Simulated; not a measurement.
BAsH4O at 2 levels of theory: results, times and hardware

BAsH4O (SMILES OB[AsH2]) has 7 atoms, and is taken here as neutral and with spin multiplicity 1. A geometry optimisation at the PBE0-D4/def2-TZVP level (134 basis functions) needed 81 s, on 1 thread of an Arm Neoverse N1. Every run below took under five minutes.

Neighbour distances at the start include: B–As 2.04 Å, B–O 1.36 Å, As–H 1.54 Å, O–H 0.98 Å. Geometry optimisations, run with an electronic-structure code. Settings: def2-TZVP (134 functions).

Method   Energy (hartree)  Dipole (D)  Wall time  Hardware
LDA      −2334.29262       2.09        27 s       1 thread, Arm Neoverse V2
PBE0-D4  −2338.04334       2.12        81 s       1 thread, Arm Neoverse N1

No cost ratio is given, since the runs differ in hardware.

The PBE0-D4 run was launched with:
    dft run input.yaml --threads 1 --pin off --max-ram 2560MiB --backend cpu --events-out ev --progress --plain --runs-dir out

Times are wall-clock times, each measured once on a host shared with other jobs, which makes it rough. The times of the program are those of a development build of December 2026. Unless noted, its times include a search for a lower state from other starts. Results belong to these settings; their convergence is not shown here.
